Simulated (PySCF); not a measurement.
How long does PBE0 take for C6H8B2?

C6H8B2 (SMILES C#CB1C=CBCC1) has 16 atoms, and is taken here as neutral and with spin multiplicity 1. An NMR calculation at the PBE0/pcSseg-1 level (176 basis functions) took 28 s in PySCF, on 1 thread of an Arm Neoverse V1. Every run below took under a minute.

Neighbour distances: C–C 1.21 to 1.54 Å, B–C 1.51 to 1.58 Å, C–H 1.05 to 1.10 Å, B–H 1.17 Å. NMR calculation with field gradients and a triplet excitation, computed with PySCF 2.14.0 (with in-house routines). Settings: pcSseg-1 (176 functions); density fitting. PBE0 took 28 s on 1 thread of an Arm Neoverse V1. Result: mean C shielding 82.6 ppm, mean H shielding 27.29 ppm, HOMO–LUMO gap 4.92 eV.

Neighbour distances: C–C 1.21 to 1.54 Å, B–C 1.51 to 1.58 Å, C–H 1.05 to 1.10 Å, B–H 1.17 Å. Single point, computed with PySCF 2.14.0 (with in-house routines). Settings: def2-SVP (152 functions); density fitting; continuum solvent, benzene. B3LYP took 15 s on 1 thread of an Arm Neoverse N1. Result: energy −282.88434 hartree, HOMO–LUMO gap 4.57 eV, dipole 0.76 D.

Times are wall-clock times, each measured once on a host shared with other jobs, which makes it rough. The results hold for the settings shown, and need not be converged.
